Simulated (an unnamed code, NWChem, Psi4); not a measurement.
# RbBr: results and run times by method

RbBr (SMILES [Br][Rb]) has 2 atoms, and is taken here as neutral and with spin multiplicity 1. A run at the full CI/STO-3G level (40 basis functions) finished in 5.1 s in the unnamed code, on 1 thread of an Arm Neoverse V1. Every run below took under five minutes.

Neighbour distances: Rb–Br 2.94 Å. Single points, run with the unnamed code.

| Method | Basis | Energy (hartree) | Correlation energy (hartree) | HOMO–LUMO gap (eV) | Wall time | Hardware | Notes |
| --- | --- | --- | --- | --- | --- | --- | --- |
| PBE | STO-3G (40 functions) | −5454.23449 | – | – | 2.3 s | 1 thread, Arm Neoverse V1 |  |
| revPBE | STO-3G (40 functions) | −5454.64973 | – | – | 2.2 s | 1 thread, Arm Neoverse V1 |  |
| r²SCAN | STO-3G (40 functions) | −5455.31025 | – | – | 6.0 s | 1 thread, Arm Neoverse V1 |  |
| HF | STO-3G (40 functions) | −5452.40074 | – | 10.63 | 0.42 s | 1 thread, Arm Neoverse V1 |  |
| HSE06 | STO-3G (40 functions) | −5454.69187 | – | – | 2.9 s | 1 thread, Arm Neoverse V1 |  |
| PBE0 | STO-3G (40 functions) | −5454.68925 | – | – | 2.2 s | 1 thread, Arm Neoverse V1 |  |
| ωB97M-V | STO-3G (40 functions) | −5455.35131 | – | – | 31 s | 1 thread, Arm Neoverse V1 |  |
| B2PLYP | STO-3G (40 functions) | −5454.49231 | – | – | 3.0 s | 1 thread, Arm Neoverse V1 | 23 frozen orbitals |
| MP2 | STO-3G (40 functions) | −5452.42007 | −0.01933 | – | 0.46 s | 1 thread, Arm Neoverse V1 | 23 frozen orbitals |
| RPA@PBE | STO-3G (40 functions) | −5452.43098 | −0.04637 | – | 3.3 s | 1 thread, Arm Neoverse V1 | 23 frozen orbitals |
| CCSD(T) | STO-3G (40 functions) | −5452.42375 | −0.02301 | – | 0.60 s | 1 thread, Arm Neoverse V1 | 23 frozen orbitals |
| CCSD(T) | def2-TZVPPD (88 functions) | −2596.71275 | – | – | 3.6 s | 4 threads, Arm Neoverse V1 | core potential |
| CCSDT | STO-3G (40 functions) | −5452.42379 | −0.02305 | – | 1.4 s | 1 thread, Arm Neoverse V1 | 23 frozen orbitals |
| CCSDT(Q) | STO-3G (40 functions) | −5452.42378 | −0.02304 | – | 1.8 s | 1 thread, Arm Neoverse V1 | 23 frozen orbitals |
| CCSDTQ | STO-3G (40 functions) | −5452.42378 | −0.02303 | – | 68 s | 1 thread, Arm Neoverse V1 | 23 frozen orbitals |
| full CI | STO-3G (40 functions) | −5452.42378 | – | – | 5.1 s | 1 thread, Arm Neoverse V1 | 23 frozen orbitals |

At the same numerical settings on the same kind of machine, ωB97M-V/STO-3G took about 13 times as long as PBE/STO-3G, RPA@PBE/STO-3G about 1.4 times and full CI/STO-3G about 2.2 times. No ratio to PBE/STO-3G is drawn for some of the others, because of different hardware or settings, a very short run or possibly different loads on the hosts.

The geometry is the same as above. Single points, computed with Psi4 1.11. Settings: def2-TZVP (81 functions); core potential.

| Method | Energy (hartree) | Correlation energy (hartree) | HOMO–LUMO gap (eV) | Dipole (D) | Notes |
| --- | --- | --- | --- | --- | --- |
| PBE | −2597.94251 | – | 2.67 | 10.56 | also forces |
| r²SCAN | −2598.33456 | – | 3.59 | 11.07 | also forces |
| HF | −2596.30847 | – | 8.06 | 11.51 | also forces |
| ωB97X | −2598.37459 | – | 7.88 | 11.30 | also forces |
| DSD-PBEP86 | −2597.37375 | – | – | – | 9 frozen orbitals; density fitting for correlation |
| MP2 | −2596.65707 | −0.34860 | – | – | 9 frozen orbitals |
| MP3 | −2596.66579 | −0.35731 | – | – | 9 frozen orbitals |
| CCSD(T) | −2596.67846 | −0.36999 | – | – | 9 frozen orbitals |

MP2 gives 94 % of the correlation energy of CCSD(T).

The geometry is the same as above. Single points, computed with NWChem 7.3.0. Settings: def2-TZVP (81 functions); core potential.

| Method | Energy (hartree) | Correlation energy (hartree) | HOMO–LUMO gap (eV) | Dipole (D) | Notes |
| --- | --- | --- | --- | --- | --- |
| PBE | −2597.94250 | – | 2.67 | 10.56 | also forces |
| r²SCAN | −2598.33443 | – | 3.59 | 11.07 | also forces |
| HF | −2596.30847 | – | 8.06 | 11.51 | also forces |
| B3LYP | −2598.37645 | – | 3.80 | 10.86 | also forces |
| B2PLYP | −2597.86813 | – | – | – | 9 frozen orbitals |
| MP2 | −2596.65707 | −0.34860 | – | – | 9 frozen orbitals; also forces |
| MP3 | −2596.66579 | −0.35731 | – | – | 9 frozen orbitals |
| CCSD(T) | −2596.67846 | −0.36999 | – | – | 9 frozen orbitals |

MP2 gives 94 % of the correlation energy of CCSD(T).

Neighbour distances at the start: Rb–Br 3.00 Å. Geometry optimisations, computed with the unnamed code. Settings: def2-TZVPP (88 functions); core potential. Each run used 2 threads of an Intel Xeon at 2.5 GHz (Skylake/Cascade Lake).

| Method | Energy (hartree) | Dipole (D) | Wall time | Notes |
| --- | --- | --- | --- | --- |
| PBE-D4 | −2597.94393 | 10.89 | 9.0 s |  |
| r²SCAN-D4 | −2598.33523 | 11.44 | 15 s |  |
| B3LYP-D4 | −2598.37864 | 11.28 | 14 s |  |
| B2PLYP | −2597.87696 | – | 27 s | 9 frozen orbitals |

No ratio to PBE-D4 is drawn for r²SCAN-D4, B3LYP-D4 or B2PLYP, because of possibly different numbers of steps.

The full CI/STO-3G run was launched with `dft run run.yaml --threads 1 --pin off --max-ram 2610MiB --events-out events.jsonl --progress --plain --runs-dir runs`.

Each time is the wall time of a single run on a host shared with other jobs, which makes it rough. The unnamed code was a development build of December 2026, and later builds may differ in speed. Unless noted, its times include a search for a lower state from other starts. Results belong to these settings; their convergence is not shown here.
